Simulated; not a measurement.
# CH5KSn: results and run times by method

CH5KSn has 8 atoms, and is taken here as neutral and with spin multiplicity 1. A run at the r²SCAN-D4/def2-SVP level (89 basis functions) needed 1.5 s, on 2 threads of an Arm Neoverse V2. Every run below took under ten seconds.

Neighbour distances include: K–Sn 3.17 Å, Sn–C 2.27 Å, Sn–H 2.12 Å, K–H 2.11 to 2.12 Å. Single points, computed with an electronic-structure code. Hardware for each run: 2 threads of an Arm Neoverse V2.

| Method | Basis | Energy (hartree) | Wall time | Notes |
| --- | --- | --- | --- | --- |
| r²SCAN-D4 | def2-SVP (89 functions) | −855.21059 | 1.5 s | no search from other starts; core potential |
| HF | STO-3G (50 functions) | −6596.60181 | 0.30 s |  |

No ratio is drawn from the two times, since the runs differ in settings.

The r²SCAN-D4/def2-SVP run was launched with `dft run input.yaml --threads 2 --pin off --max-ram 4350MiB --events-out events.jsonl --progress --plain --runs-dir runs`.

Each time is the wall time of a single run on a host shared with other jobs, which makes it rough. The program was a development build of December 2026, and later builds may differ in speed. Unless noted, its times include a search for a lower state from other starts. Results belong to these settings; their convergence is not shown here.
